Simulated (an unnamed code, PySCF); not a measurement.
# The cost of calculations on C3H7BO2

C3H7BO2 (SMILES C=C(C)B(O)O) has 13 atoms, and is taken here as neutral and with spin multiplicity 1. A run at the CCSD(T)/def2-SVP level (119 basis functions) needed 23 s in the unnamed code, on 2 threads of an Intel Xeon at 2.7 GHz.

Neighbour distances include: B–O 1.35 to 1.36 Å, C–C 1.33 to 1.50 Å, B–C 1.59 Å, O–H 0.96 Å. NMR calculations with field gradients, run with PySCF 2.14.0 (with in-house routines). Settings: pcSseg-1 (137 functions); density fitting. Hardware for each run: 1 thread of an Arm Neoverse V2.

| Method | Mean C shielding (ppm) | Mean H shielding (ppm) | HOMO–LUMO gap (eV) | Notes |
| --- | --- | --- | --- | --- |
| BLYP | 75.7 | 28.15 | 4.96 | also a triplet excitation |
| KT3 | 90.1 | 28.17 | 5.04 |  |
| PBE0 | 83.9 | 27.98 | 7.10 |  |

On like hardware and at like settings, PBE0 took about as long as KT3.

Another geometry was used too. Neighbour distances include: B–O 1.38 Å, C–C 1.35 to 1.51 Å, B–C 1.57 Å, O–H 0.97 Å. Single points, run with the unnamed code. Hardware for each run: 2 threads of an Intel Xeon at 2.7 GHz.

| Method | Basis | Energy (hartree) | Correlation energy (hartree) | Wall time | Notes |
| --- | --- | --- | --- | --- | --- |
| MP2 | def2-TZVPP (284 functions) | −293.38408 | −1.07428 | 13 s | 6 frozen orbitals |
| CCSD(T) | def2-SVP (119 functions) | −292.90967 | −0.94030 | 23 s | 6 frozen orbitals |

No cost ratio is given, since the runs differ in settings.

Another geometry was used too. Neighbour distances include: B–O 1.36 Å, C–C 1.33 to 1.50 Å, B–C 1.58 Å, O–H 0.96 Å. Single point, computed with the unnamed code. Settings: def2-SVP (119 functions); no search from other starts. r²SCAN-D4 took 2.4 s on 2 threads of an Intel Xeon at 2.7 GHz. Result: energy −293.53840 hartree.

The CCSD(T)/def2-SVP run was launched with `dft run input.yaml --threads 2 --pin off --max-ram 4350MiB --events-out events.jsonl --progress --plain --runs-dir runs`.

Times are wall-clock times, each measured once on a shared host, where other jobs can slow it. The unnamed code was a development build of December 2026, and later builds may differ in speed. Unless noted, its times include a search for a lower state from other starts. The results hold for the settings shown, and need not be converged.
